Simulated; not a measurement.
Timings for CH5NSi: PBE, CCSD(T) and more

CH5NSi has 8 atoms, and is taken here as neutral and with spin multiplicity 1. A run at the CCSD(T)/def2-TZVPP level (174 basis functions) took 17 s, on 2 threads of an Arm Neoverse V2. Every run below took under a minute.

Neighbour distances: C–N 1.16 Å, Si–H 1.48 to 1.49 Å, N–H 1.00 Å. No bond of normal length joins CHN and SiH4, which come within 3.28 Å. Single points, run with an electronic-structure code. Settings: def2-TZVPP (174 functions). Each run used 2 threads of an Arm Neoverse V2.

Method     Energy (hartree)  Correlation energy (hartree)  HOMO–LUMO gap (eV)  Wall time  Notes
PBE-D4     −385.04980        –                             –                   1.1 s
r²SCAN-D4  −385.23802        –                             –                   2.1 s
B3LYP-D4   −385.36511        –                             –                   1.4 s
PBE0-D4    −385.08466        –                             9.20                1.4 s
ωB97M-V    −385.26201        –                             –                   4.5 s
CCSD(T)    −384.69145        −0.53672                      –                   17 s       7 frozen orbitals

With matching settings and hardware, r²SCAN-D4 took about 2.0 times as long as PBE-D4, ωB97M-V about 4.2 times and CCSD(T) about 16 times.

The CCSD(T) run was launched with:
    dft run in.yaml --threads 2 --pin off --events-out ev --progress --plain --max-ram 4352MiB

Times are wall-clock times, each measured once on a host shared with other jobs, which makes it rough. The program was a development build of December 2026, and later builds may differ in speed. Unless noted, its times include a search for a lower state from other starts. Results belong to these settings; their convergence is not shown here.
